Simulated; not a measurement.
Timings for ZrAu6: PBE, RPA@PBE and more

ZrAu6 has 7 atoms, and is taken here with a charge of +1 and with spin multiplicity 2. A run at the RPA@PBE/def2-TZVP level (280 basis functions) took 61 s, on 4 threads of an Arm Neoverse V2, building on an earlier run. Every run below took under five minutes.

Neighbour distances: Au–Au 2.68 to 2.69 Å, Zr–Au 2.48 to 2.80 Å. Single points, run with an electronic-structure code. Settings: def2-TZVP (280 functions); unrestricted; no search from other starts; core potential; started from an earlier run. Each run used 4 threads of an Arm Neoverse V2.

Method      Energy (hartree)  Correlation energy (hartree)  Wall time  Notes
PBE-D4      −861.78801        –                             20 s       also forces
r²SCAN-D4   −861.87821        –                             41 s
LC-ωPBE     −861.49616        –                             41 s
PBE0-D4     −861.44054        –                             39 s
r²SCAN0-D4  −861.44192        –                             62 s
MP2         −858.21557        −3.01286                      52 s       no frozen orbitals
RPA@PBE     −858.80657        −3.79697                      61 s       no frozen orbitals

No ratio to PBE-D4 is drawn for the higher levels, since the runs differ in settings. ⟨S²⟩ of the unrestricted determinant reaches 0.92, against 0.75 for a pure spin state.

The RPA@PBE run was launched with:
    dft run in.yaml --threads 4 --pin off --events-out ev --progress --plain --max-ram 4787MiB

Each time is the wall time of a single run on a shared host, where other jobs can slow it. The program was a development build of December 2026, and later builds may differ in speed. Results belong to these settings; their convergence is not shown here.
